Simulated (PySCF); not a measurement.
Timings for C7H7NO2: B97-D and B97-2

C7H7NO2 (SMILES C=CC=NC1=COC(=O)C1) has 17 atoms, and is taken here as neutral and with spin multiplicity 1. An NMR calculation at the B97-2/6-31G* level (154 basis functions) needed 51 s in PySCF, on 1 thread of an Arm Neoverse N1.

Neighbour distances: C–O 1.20 to 1.38 Å, C–N 1.27 to 1.36 Å, C–C 1.33 to 1.52 Å, C–H 1.07 to 1.09 Å. NMR calculation with field gradients and fields on a grid, run with PySCF 2.14.0 (with in-house routines). Settings: 6-31G* (154 functions); density fitting. B97-2 took 51 s on 1 thread of an Arm Neoverse N1. Result: mean C shielding 76.4 ppm, mean H shielding 26.98 ppm, HOMO–LUMO gap 4.19 eV.

Another geometry was used too. Neighbour distances: C–O 1.19 to 1.38 Å, C–N 1.28 to 1.38 Å, C–C 1.33 to 1.52 Å, C–H 1.08 to 1.09 Å. Single point, run with PySCF 2.14.0 (with in-house routines). Settings: 6-31+G* (194 functions); density fitting. B97-D took 57 s on 1 thread of an Arm Neoverse N1. Result: energy −475.76659 hartree, HOMO–LUMO gap 2.62 eV, dipole 4.73 D.

Each time is the wall time of a single run on a shared host, where other jobs can slow it. The results hold for the settings shown, and need not be converged.
